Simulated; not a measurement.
# C3H5BrClF at 3 levels of theory: results, times and hardware

C3H5BrClF (SMILES CC(F)(Br)CCl) has 11 atoms, and is taken here as neutral and with spin multiplicity 1. A run at the CCSD(T)/def2-SVP level (131 basis functions) needed 19 s, on 4 threads of an Arm Neoverse V1. Every run below took under a minute.

Neighbour distances include: C–Br 2.01 Å, C–Cl 1.80 Å, C–F 1.36 Å, C–C 1.51 to 1.52 Å. Single points, computed with an electronic-structure code. Hardware for each run: 4 threads of an Arm Neoverse V1.

| Method | Basis | Energy (hartree) | Correlation energy (hartree) | Wall time | Notes |
| --- | --- | --- | --- | --- | --- |
| MP2 | def2-TZVPP (284 functions) | −3249.20016 | −1.23114 | 6.6 s | 18 frozen orbitals |
| CCSD(T) | def2-SVP (131 functions) | −3248.28508 | −1.04714 | 19 s | 18 frozen orbitals |

No ratio is drawn from the two times, since the runs differ in settings.

Another geometry was used too. Neighbour distances include: C–Br 1.98 Å, C–Cl 1.77 Å, C–F 1.37 Å, C–C 1.51 to 1.52 Å. Single point, run with an electronic-structure code. Settings: def2-SVP (131 functions); no search from other starts. r²SCAN-D4 took 1.7 s on 4 threads of an Arm Neoverse V1. Result: energy −3250.76198 hartree.

The CCSD(T)/def2-SVP run was launched with `dft run input.yaml --threads 4 --pin off --max-ram 7830MiB --events-out events.jsonl --progress --plain --runs-dir runs`.

Times are wall-clock times, each measured once on a shared host, where other jobs can slow it. The program was a development build of December 2026, and later builds may differ in speed. Unless noted, its times include a search for a lower state from other starts. The results hold for the settings shown, and need not be converged.
